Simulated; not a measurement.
# C5H9N at 8 levels of theory: results, times and hardware

C5H9N has 15 atoms, and is taken here with a charge of +1 and with spin multiplicity 2. A run at the CCSD(T)/def2-TZVPP level (312 basis functions) needed 89 s, on one NVIDIA H100 GPU and 2 threads of an AMD EPYC 7R13 (Zen 3).

Neighbour distances: C–N 1.15 Å, C–C 1.47 to 1.53 Å, C–H 1.09 Å. Single points, computed with an electronic-structure code. Settings: unrestricted. Hardware for each run: one NVIDIA H100 GPU and 2 threads of an AMD EPYC 7R13 (Zen 3).

| Method | Basis | Energy (hartree) | Correlation energy (hartree) | Wall time | Notes |
| --- | --- | --- | --- | --- | --- |
| PBE-D4 | def2-TZVPP (312 functions) | −250.05574 | – | 75 s |  |
| r²SCAN-D4 | def2-TZVPP (312 functions) | −250.22966 | – | 64 s |  |
| B3LYP-D4 | def2-TZVPP (312 functions) | −250.39953 | – | 57 s |  |
| PBE0-D4 | def2-TZVPP (312 functions) | −250.07347 | – | 44 s |  |
| ωB97M-V | def2-TZVPP (312 functions) | −250.24788 | – | 1.7 min |  |
| B2PLYP | def2-TZVPP (312 functions) | −250.14071 | – | 88 s | 6 frozen orbitals |
| MP2 | def2-QZVPP (612 functions) | −249.78582 | −1.03204 | 2.2 min | 6 frozen orbitals |
| CCSD(T) | def2-TZVPP (312 functions) | −249.82281 | −1.08042 | 89 s | 6 frozen orbitals |

No ratio to PBE-D4/def2-TZVPP is drawn for the higher levels, because of different settings or searches for a lower state.

The CCSD(T)/def2-TZVPP run was launched with `dft run in.yaml --threads 2 --pin off --events-out ev --progress --plain --max-ram 32768MiB --backend cuda --devices 0, --max-vram 18GiB`.

Times are wall-clock times, each measured once on a host shared with other jobs, which makes it rough. Other jobs may have used the GPU too. The program was a development build of December 2026, and later builds may differ in speed. Unless noted, its times include a search for a lower state from other starts. The results hold for the settings shown, and need not be converged.
